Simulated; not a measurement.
# How long does CCSD(T) take for TiH3O3F?

TiH3O3F (SMILES [OH][Ti]([OH])([OH])[F]) has 8 atoms, and is taken here as neutral and with spin multiplicity 1. A run at the CCSD(T)/def2-TZVPP level (230 basis functions) needed 4.7 min, on 4 threads of an Arm Neoverse V1.

Neighbour distances: Ti–F 1.77 Å, Ti–O 1.79 Å, O–H 0.96 Å. Single points, run with an electronic-structure code. Each one ran with 4 threads of an Arm Neoverse V1.

| Method | Basis | Energy (hartree) | Correlation energy (hartree) | HOMO–LUMO gap (eV) | Dipole (D) | Wall time | Notes |
| --- | --- | --- | --- | --- | --- | --- | --- |
| LDA | def2-TZVPP (230 functions) | −1172.93083 | – | 4.99 | – | 1.4 s |  |
| revPBE-D4 | def2-TZVPP (230 functions) | −1177.01119 | – | 5.03 | – | 2.5 s |  |
| B97M-V | def2-TZVPP (230 functions) | −1176.87252 | – | 5.57 | – | 11 s |  |
| r²SCAN-D4 | def2-TZVPP (230 functions) | −1177.02731 | – | 5.50 | 2.26 | 6.0 s | also forces |
| HSE06-D4 | def2-TZVPP (230 functions) | −1176.62973 | – | 6.94 | – | 4.2 s |  |
| PBE0-D4 | def2-TZVPP (230 functions) | −1176.65211 | – | 7.74 | – | 4.0 s |  |
| r²SCAN0-D4 | def2-TZVPP (230 functions) | −1176.92930 | – | 8.10 | – | 7.0 s |  |
| B2PLYP | def2-TZVPP (230 functions) | −1176.83631 | – | – | – | 8.5 s | 9 frozen orbitals |
| MP2 | def2-QZVPP (411 functions) | −1176.12320 | −1.53048 | – | – | 24 s | 9 frozen orbitals |
| RPA@PBE | def2-TZVPP (230 functions) | −1176.57896 | −2.14145 | – | – | 9.0 s | 9 frozen orbitals |
| CCSD(T) | def2-TZVPP (230 functions) | −1176.03379 | −1.47145 | – | – | 4.7 min | 9 frozen orbitals |

With matching settings and hardware, B2PLYP/def2-TZVPP took about 5.9 times as long as LDA/def2-TZVPP, RPA@PBE/def2-TZVPP about 6.2 times and CCSD(T)/def2-TZVPP about 200 times. No ratio to LDA/def2-TZVPP is drawn for r²SCAN-D4/def2-TZVPP or MP2/def2-QZVPP, since the runs differ in settings.

The CCSD(T)/def2-TZVPP run was launched with `dft run in.yaml --threads 4 --pin off --events-out ev --progress --plain --max-ram 10444MiB`.

Times are wall-clock times, each measured once on a host shared with other jobs, which makes it rough. The times of the program are those of a development build of December 2026. Unless noted, its times include a search for a lower state from other starts. Results belong to these settings; their convergence is not shown here.
